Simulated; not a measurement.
# Timings for Si2H2Cl3F: PBE, CCSD(T) and more

Si2H2Cl3F (SMILES F[Si](Cl)(Cl)[SiH2]Cl) has 8 atoms, and is taken here as neutral and with spin multiplicity 1. A run at the CCSD(T)/def2-TZVPP level (269 basis functions) finished in 3.8 min, on 4 threads of an Arm Neoverse V1. Every run below took under five minutes.

Neighbour distances: Si–Cl 2.03 to 2.05 Å, Si–Si 2.34 Å, Si–F 1.59 Å, Si–H 1.48 Å. Single points, run with an electronic-structure code. Each run used 4 threads of an Arm Neoverse V1.

| Method | Basis | Energy (hartree) | Correlation energy (hartree) | HOMO–LUMO gap (eV) | Dipole (D) | Wall time | Notes |
| --- | --- | --- | --- | --- | --- | --- | --- |
| PBE-D4 | def2-TZVPP (269 functions) | −2060.01780 | – | 5.42 | 1.37 | 3.2 s | also forces |
| r²SCAN-D4 | def2-TZVPP (269 functions) | −2060.78907 | – | 5.99 | 1.42 | 6.5 s | also forces |
| PBE0-D4 | def2-TZVPP (269 functions) | −2060.18483 | – | 7.51 | – | 5.5 s |  |
| ωB97M-V | def2-TZVPP (269 functions) | −2060.83898 | – | 11.40 | 1.48 | 17 s | also forces |
| ωB97X-V | def2-TZVPP (269 functions) | −2060.63722 | – | 11.89 | – | 12 s |  |
| B2PLYP | def2-TZVPP (269 functions) | −2060.28503 | – | – | – | 7.0 s | 26 frozen orbitals |
| MP2 | def2-QZVPP (467 functions) | −2058.51500 | −1.14614 | – | – | 23 s | 26 frozen orbitals |
| CCSD(T) | def2-TZVPP (269 functions) | −2058.45959 | −1.15189 | – | – | 3.8 min | 26 frozen orbitals |

At the same numerical settings on the same kind of machine, r²SCAN-D4/def2-TZVPP took about 2.1 times as long as PBE-D4/def2-TZVPP, and ωB97M-V/def2-TZVPP about 5.2 times. No ratio to PBE-D4/def2-TZVPP is drawn for the other higher levels, since the runs differ in settings.

The CCSD(T)/def2-TZVPP run was launched with `dft run in.yaml --threads 4 --pin off --events-out ev --progress --plain --max-ram 10444MiB`.

Each time is the wall time of a single run on a shared host, where other jobs can slow it. The times of the program are those of a development build of December 2026. Unless noted, its times include a search for a lower state from other starts. The results hold for the settings shown, and need not be converged.
